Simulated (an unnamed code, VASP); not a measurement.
# What PBE and G₀W₀@PBEsol cost for SnO2

The system is a crystal of composition SnO2. A run at the G₀W₀@PBEsol level (12 atoms, 2×2×2 k mesh) needed 4.4 s in the unnamed code, on one NVIDIA H100 GPU and 2 threads of an AMD EPYC 7R13 (Zen 3).

Cell: 12 atoms, space group Pa-3, edges of 5.175 Å, angles of 90°, 11.55 Å³ per atom. Single points, run with the unnamed code. Settings: no spin polarisation.

| Method | Basis | k mesh | Gap (eV) | Pressure (GPa) | Largest force (eV/Å) | Wall time | Hardware | Notes |
| --- | --- | --- | --- | --- | --- | --- | --- | --- |
| PBE | PAW, 420 eV | 4×4×4 | 0.57 | −0.6 | 0.004 | 3.8 s | 4 threads, Intel Xeon at 2.5 GHz (Skylake/Cascade Lake) | also forces and stress |
| r²SCAN | PAW, 500 eV | 6×6×6 | 1.12 | −9.0 | 0.017 | 3.1 s | 1 × NVIDIA H100 + 2 threads, AMD EPYC 7R13 (Zen 3) | also forces, stress and bands on a path |
| HSE06 | PAW, 420 eV | 4×4×4 | 2.08 | −11.0 | 0.032 | 61 s | 1 × NVIDIA H100 + 2 threads, AMD EPYC 7R13 (Zen 3) | also forces, stress and bands on a path |
| PBE0 | PAW, 420 eV | 4×4×4 | 2.77 | −11.1 | 0.031 | 56 s | 1 × NVIDIA H100 + 2 threads, AMD EPYC 7R13 (Zen 3) | also forces, stress and bands on a path |
| G₀W₀@PBEsol | PAW, 420 eV | 2×2×2 | 1.01 | – | – | 4.4 s | 1 × NVIDIA H100 + 2 threads, AMD EPYC 7R13 (Zen 3) | 268 empty bands; screening to 90 eV; contour deformation |

No ratio to PBE is drawn for the higher levels, since the runs differ in hardware and settings. The gap is 1.51 eV wider with HSE06 than with PBE. The 1.01 eV of G₀W₀@PBEsol is a quasiparticle gap; its starting point has 0.49 eV.

The starting cell is the same as above. Relaxations of cell and atoms, computed with VASP 6.6.1. Settings: plane waves to 600 eV with PAW (O, Sn_d); a 5×5×5 k mesh; no spin polarisation.

| Method | Relaxed volume (Å³/atom) | Gap (eV) | Hardware |
| --- | --- | --- | --- |
| PBE-D4 | 11.32 | 0.76 | 1 MPI rank, Intel Xeon Platinum 8488C (Sapphire Rapids) |
| r²SCAN | 11.10 | 1.59 | 1 × NVIDIA H100 + 1 MPI rank, AMD EPYC 7R13 (Zen 3) |

The cell relaxes to 11.10 Å³ per atom with r²SCAN, against 11.32 with PBE-D4.

Each step of the r²SCAN (VASP) run was launched with `mpirun -np 1 vasp_std > vasp.out`.

Each time is the wall time of a single run on a shared host, where other jobs can slow it. Other jobs may have used the GPU too. The times of the unnamed code are those of a development build of December 2026. Gaps are read on the k mesh, which can miss the band edges. The results hold for the settings shown, and need not be converged.
